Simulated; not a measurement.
# The cost of calculations on MoSO3

MoSO3 has 5 atoms, and is taken here with a charge of −2 and with spin multiplicity 3, which need not be its ground state. A run at the PBE0-D4/def2-TZVPD level (206 basis functions) took 33 s, on 4 threads of an Arm Neoverse V1. Every run below took under a minute.

Neighbour distances: Mo–S 2.31 Å, Mo–O 1.76 Å. Single points, run with an electronic-structure code. Settings: def2-TZVPD (206 functions); unrestricted; no search from other starts; core potential. Each one ran with 4 threads of an Arm Neoverse V1.

| Method | Energy (hartree) | Wall time | Notes |
| --- | --- | --- | --- |
| PBE-D4 | −691.95387 | 12 s | started from an earlier run |
| r²SCAN-D4 | −692.20151 | 31 s | started from an earlier run |
| PBE0-D4 | −691.88208 | 33 s |  |

No ratio to PBE-D4 is drawn for r²SCAN-D4 or PBE0-D4, because of different settings or a start from an earlier run. The highest filled level lies above zero in at least one run, where the extra charge is then held only by the finite basis.

The PBE0-D4 run was launched with `dft run in.yaml --threads 4 --pin off --events-out ev --progress --plain --max-ram 3916MiB`.

Times are wall-clock times, each measured once on a shared host, where other jobs can slow it. The program was a development build of December 2026, and later builds may differ in speed. The results hold for the settings shown, and need not be converged.
